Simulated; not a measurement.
# How long does CCSD(T) take for COSi?

COSi has 3 atoms, and is taken here as neutral and with spin multiplicity 5, which need not be its ground state. A run at the CCSD(T)/def2-QZVPP level (184 basis functions) needed 59 s, on 4 threads of an Arm Neoverse V2. Every run below took under a minute.

Neighbour distances: Si–O 1.51 Å, Si–C 1.84 Å. Single points, computed with an electronic-structure code.

| Method | Basis | Energy (hartree) | Correlation energy (hartree) | Dipole (D) | Wall time | Hardware | Notes |
| --- | --- | --- | --- | --- | --- | --- | --- |
| LDA | cc-pVDZ (46 functions) | −400.45208 | – | – | 0.93 s | 1 thread, Arm Neoverse V2 | unrestricted |
| PBE | cc-pVDZ (46 functions) | −402.23999 | – | – | 2.0 s | 1 thread, Arm Neoverse V2 | unrestricted |
| r²SCAN | cc-pVDZ (46 functions) | −402.43577 | – | 2.89 | 3.4 s | 1 thread, Arm Neoverse V2 | unrestricted; also forces |
| HF | cc-pVDZ (46 functions) | −401.40490 | – | – | 1.6 s | 1 thread, Arm Neoverse V2 | unrestricted |
| B3LYP | cc-pVDZ (46 functions) | −402.51936 | – | – | 1.5 s | 1 thread, Arm Neoverse V2 | unrestricted |
| HSE06 | cc-pVDZ (46 functions) | −402.24634 | – | – | 1.6 s | 1 thread, Arm Neoverse V2 | unrestricted |
| PBE0 | cc-pVDZ (46 functions) | −402.25755 | – | 2.92 | 1.6 s | 1 thread, Arm Neoverse V2 | unrestricted; also forces |
| B2PLYP | cc-pVDZ (46 functions) | −402.28401 | – | – | 4.2 s | 1 thread, Arm Neoverse V2 | 7 frozen orbitals; unrestricted |
| MP2 | cc-pVDZ (46 functions) | −401.73312 | −0.32822 | – | 3.5 s | 1 thread, Arm Neoverse V2 | 7 frozen orbitals; unrestricted |
| RPA@PBE | cc-pVDZ (46 functions) | −401.91446 | −0.55427 | – | 5.5 s | 1 thread, Arm Neoverse V2 | 7 frozen orbitals; unrestricted |
| CCSD(T) | def2-TZVPP (104 functions) | −401.91954 | −0.44516 | – | 10 s | 1 × NVIDIA H100 + 2 threads, AMD EPYC 7R13 (Zen 3) | 7 frozen orbitals; unrestricted |
| CCSD(T) | def2-QZVPP (184 functions) | −401.96324 | −0.47450 | – | 59 s | 4 threads, Arm Neoverse V2 | 7 frozen orbitals; unrestricted |
| CCSDT | 6-31G (31 functions) | −401.54274 | −0.25871 | – | 35 s | 1 thread, Arm Neoverse V2 | no frozen orbitals; restricted open-shell |
| CCSDT(Q) | cc-pVDZ (46 functions) | −401.77149 | −0.36659 | – | 52 s | 1 thread, Arm Neoverse V2 | 7 frozen orbitals; unrestricted |

No ratio to PBE/cc-pVDZ is drawn for the higher levels, because of different hardware or settings or searches for a lower state. The T1 diagnostic reaches 0.049, so coupled cluster is less dependable here than usual.

The CCSD(T)/def2-QZVPP run was launched with `dft run in.yaml --threads 4 --pin off --events-out ev --progress --plain --max-ram 9574MiB`.

Each time is the wall time of a single run on a shared host, where other jobs can slow it. Other jobs may have used the GPU too. The times of the program are those of a development build of December 2026. Unless noted, its times include a search for a lower state from other starts. Results belong to these settings; their convergence is not shown here.
